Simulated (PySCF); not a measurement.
# What ωB97X and PBE0 cost for C7H6ClO2

C7H6ClO2 (SMILES CC1=C([O-])C=C(Cl)C(=O)C1) has 16 atoms, and is taken here with a charge of −1 and with spin multiplicity 1. An NMR calculation at the PBE0/pcSseg-1 level (207 basis functions) needed 29 s in PySCF, on 1 thread of an Arm Neoverse V2. Every run below took under a minute.

Neighbour distances: C–Cl 1.76 Å, C–O 1.23 to 1.27 Å, C–C 1.36 to 1.51 Å, C–H 1.09 to 1.11 Å. NMR calculation, run with PySCF 2.14.0 (with in-house routines). Settings: pcSseg-1 (207 functions); density fitting. PBE0 took 29 s on 1 thread of an Arm Neoverse V2. Result: mean C shielding 67.1 ppm, mean H shielding 28.26 ppm, HOMO–LUMO gap 2.60 eV.

The geometry is the same as above. Single point, computed with PySCF 2.14.0 (with in-house routines). Settings: ma-def2-SVP (214 functions); density fitting. ωB97X-D3(BJ) took 20 s on 1 thread of an Arm Neoverse V2. Result: energy −880.76196 hartree, HOMO–LUMO gap 6.62 eV.

Each time is the wall time of a single run on a shared host, where other jobs can slow it. The results hold for the settings shown, and need not be converged.
